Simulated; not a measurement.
# The cost of calculations on C3H6S2Si

C3H6S2Si (SMILES CC1(S)[SiH2]C1=S) has 12 atoms, and is taken here as neutral and with spin multiplicity 1. A run at the CCSD(T)/def2-TZVPP level (303 basis functions) needed 4.4 s, on one NVIDIA H100 GPU and 2 threads of an AMD EPYC 7R13 (Zen 3). Every run below took under ten seconds.

Neighbour distances include: C–S 1.60 to 1.80 Å, Si–C 1.84 to 1.90 Å, C–C 1.50 Å, S–H 1.35 Å. Single points, computed with an electronic-structure code. Each one ran with one NVIDIA H100 GPU and 2 threads of an AMD EPYC 7R13 (Zen 3).

| Method | Basis | Energy (hartree) | Correlation energy (hartree) | HOMO–LUMO gap (eV) | Dipole (D) | Wall time | Notes |
| --- | --- | --- | --- | --- | --- | --- | --- |
| PBE-D4 | def2-TZVPP (303 functions) | −1203.17859 | – | 1.57 | 1.86 | 2.1 s | also forces |
| r²SCAN-D4 | def2-TZVPP (303 functions) | −1203.66189 | – | 1.82 | 1.99 | 2.7 s | also forces |
| B3LYP-D4 | def2-TZVPP (303 functions) | −1203.88645 | – | 3.16 | 1.97 | 2.0 s | also forces |
| PBE0-D4 | def2-TZVPP (303 functions) | −1203.27754 | – | 3.52 | – | 2.2 s |  |
| ωB97X-V | def2-TZVPP (303 functions) | −1203.60478 | – | 7.91 | – | 2.8 s |  |
| B2PLYP | def2-TZVPP (303 functions) | −1203.32372 | – | – | – | 2.8 s | 18 frozen orbitals |
| MP2 | def2-QZVPP (561 functions) | −1202.15226 | −1.03932 | – | – | 3.7 s | 18 frozen orbitals |
| CCSD(T) | def2-TZVPP (303 functions) | −1202.15452 | −1.07796 | – | – | 4.4 s | 18 frozen orbitals |

No ratio to PBE-D4/def2-TZVPP is drawn for the higher levels, because of different settings or a GPU on a shared host.

The CCSD(T)/def2-TZVPP run was launched with `dft run in.yaml --threads 2 --pin off --events-out ev --progress --plain --max-ram 31744MiB --backend cuda --devices 0, --max-vram 18GiB`.

Each time is the wall time of a single run on a host shared with other jobs, which makes it rough. Other jobs may have used the GPU too. The program was a development build of December 2026, and later builds may differ in speed. Unless noted, its times include a search for a lower state from other starts. The results hold for the settings shown, and need not be converged.
